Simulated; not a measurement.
# Timings for Hf3Cu: PBE and r²SCAN

The system is a crystal of composition Hf3Cu. A run at the r²SCAN level (8 atoms, 10×10×4 k mesh) took 2.5 min, on 1 thread of an Intel Xeon Platinum 8375C (Ice Lake). Every run below took under ten minutes.

Cell: 8 atoms, space group Cmcm, edges of 5.687, 5.687 and 9.077 Å, angles of 90°, 90° and 147.1°, 19.91 Å³ per atom. Single points with forces and stress, computed with an electronic-structure code. Settings: a 10×10×4 k mesh; no spin polarisation. Each one ran with 1 thread of an Intel Xeon Platinum 8375C (Ice Lake).

| Method | Basis | Gap (eV) | Pressure (GPa) | Largest force (eV/Å) | Wall time | Notes |
| --- | --- | --- | --- | --- | --- | --- |
| PBE | PAW, 420 eV | none | 0.0 | 0.001 | 5.1 min | also bands on a path, DOS, Bader charges, populations and fields on a grid |
| r²SCAN | PAW, 500 eV | none | −1.8 | 0.135 | 2.5 min |  |

No ratio is drawn from the two times, since the runs differ in settings.

The r²SCAN run was launched with `dft run input.yaml --threads 1 --pin off --max-ram 2560MiB --backend cpu --events-out ev --progress --plain --runs-dir out`.

Each time is the wall time of a single run on a host shared with other jobs, which makes it rough. The times of the program are those of a development build of December 2026. The results hold for the settings shown, and need not be converged.
